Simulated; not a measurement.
# MgSi2H6 at 4 levels of theory: results, times and hardware

MgSi2H6 has 9 atoms, and is taken here with a charge of +1 and with spin multiplicity 2. A run at the CCSD(T)/def2-TZVPP level (200 basis functions) needed 4.2 min, on 4 threads of an AMD EPYC 7B13 (Zen 3), building on an earlier run.

Neighbour distances: Mg–Si 2.59 Å, Si–H 1.49 to 1.50 Å. Single points, computed with an electronic-structure code. Settings: unrestricted; no search from other starts; started from an earlier run. Hardware for each run: 4 threads of an AMD EPYC 7B13 (Zen 3).

| Method | Basis | Energy (hartree) | Correlation energy (hartree) | Wall time | Notes |
| --- | --- | --- | --- | --- | --- |
| PBE-D4 | def2-TZVP (142 functions) | −781.92931 | – | 1.4 s |  |
| r²SCAN-D4 | def2-TZVP (142 functions) | −782.27373 | – | 2.7 s |  |
| PBE0-D4 | def2-TZVP (142 functions) | −782.00536 | – | 1.8 s |  |
| CCSD(T) | def2-TZVPP (200 functions) | −781.19007 | −0.50632 | 4.2 min | 11 frozen orbitals |

No ratio to PBE-D4/def2-TZVP is drawn for r²SCAN-D4/def2-TZVP, PBE0-D4/def2-TZVP or CCSD(T)/def2-TZVPP, because of different settings or a start from an earlier run.

The CCSD(T)/def2-TZVPP run was launched with `dft run in.yaml --threads 4 --pin off --events-out ev --progress --plain --max-ram 3916MiB`.

Times are wall-clock times, each measured once on a shared host, where other jobs can slow it. The program was a development build of December 2026, and later builds may differ in speed. Results belong to these settings; their convergence is not shown here.
